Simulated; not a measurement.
# How long does r²SCAN take for VAu2?

The system is a crystal of composition VAu2. A relaxation of cell and atoms at the r²SCAN level (3 atoms, 12×12×16 k mesh) needed 9.5 min, on 1 thread of an Arm Neoverse V1. Every run below took under ten minutes.

Starting cell: 3 atoms, space group P6/mmm, edges of 4.581, 4.581 and 2.696 Å, angles of 90°, 90° and 120°, 16.33 Å³ per atom. Relaxation of cell and atoms, computed with an electronic-structure code. Further output: populations. Settings: plane waves to 500 eV with PAW; a 12×12×16 k mesh; spin-polarised. r²SCAN took 9.5 min on 1 thread of an Arm Neoverse V1. Result: relaxed volume 17.26 Å³/atom, no gap, net moment 2.88 μB.

Starting cell: 3 atoms, space group P-3m1, edges of 4.234, 4.234 and 3.036 Å, angles of 90°, 90° and 120°, 15.71 Å³ per atom. Relaxation of cell and atoms, computed with an electronic-structure code. Further output: populations. Settings: plane waves to 420 eV with PAW; a 6×6×6 k mesh; spin-polarised. PBE took 64 s on 1 thread of an Arm Neoverse V1. Result: relaxed volume 16.52 Å³/atom, no gap.

The r²SCAN run was launched with `dft run input.yaml --threads 1 --pin off --max-ram 2560MiB --backend cpu --events-out ev --progress --plain --runs-dir out`.

Each time is the wall time of a single run on a host shared with other jobs, which makes it rough. The times of the program are those of a development build of December 2026. With spin, its times can include a search for a lower state. Some runs may not have reached the lowest state. The results hold for the settings shown, and need not be converged.
